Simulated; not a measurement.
# Timings for Zr32CuO64: PBE, HSE06 and more

The system is a supercell of composition Zr32CuO64 with a charge of +1 per cell. A run at the HSE06 level (97 atoms, 1×1×1 k mesh) took 2.8 min, on 8 threads of an Intel Xeon Platinum 8259CL (Cascade Lake), building on an earlier run. Every run below took under five minutes.

Cell: 97 atoms, edges of 10.241, 10.241 and 10.568 Å, angles of 90°, 11.43 Å³ per atom. Single points with forces, computed with an electronic-structure code. Settings: a 1×1×1 k mesh; no spin polarisation. Hardware for each run: 8 threads of an Intel Xeon Platinum 8259CL (Cascade Lake).
- PBE (plane waves to 420 eV with PAW (an earlier set); started from an earlier run): 6.1 s; gap 2.75 eV, largest force 0.038 eV/Å
- r²SCAN (plane waves to 500 eV with PAW (an earlier set)): 22 s; gap 3.08 eV, largest force 0.167 eV/Å
- HSE06 (plane waves to 420 eV with PAW (an earlier set); started from an earlier run; also populations and analysis of states): 2.8 min; gap 4.54 eV, largest force 0.142 eV/Å

No ratio to PBE is drawn for r²SCAN or HSE06, since the runs differ in settings. From PBE to HSE06 the gap goes from 2.75 to 4.54 eV.

The HSE06 run was launched with `dft run input.yaml --threads 8 --pin off --max-ram 19783MiB --backend cpu --events-out ev --progress --plain --runs-dir out`.

Each time is the wall time of a single run on a host shared with other jobs, which makes it rough. The times of the program are those of a development build of December 2026. Gaps lie between the cell's highest filled and lowest empty level on the k mesh. The results hold for the settings shown, and need not be converged.
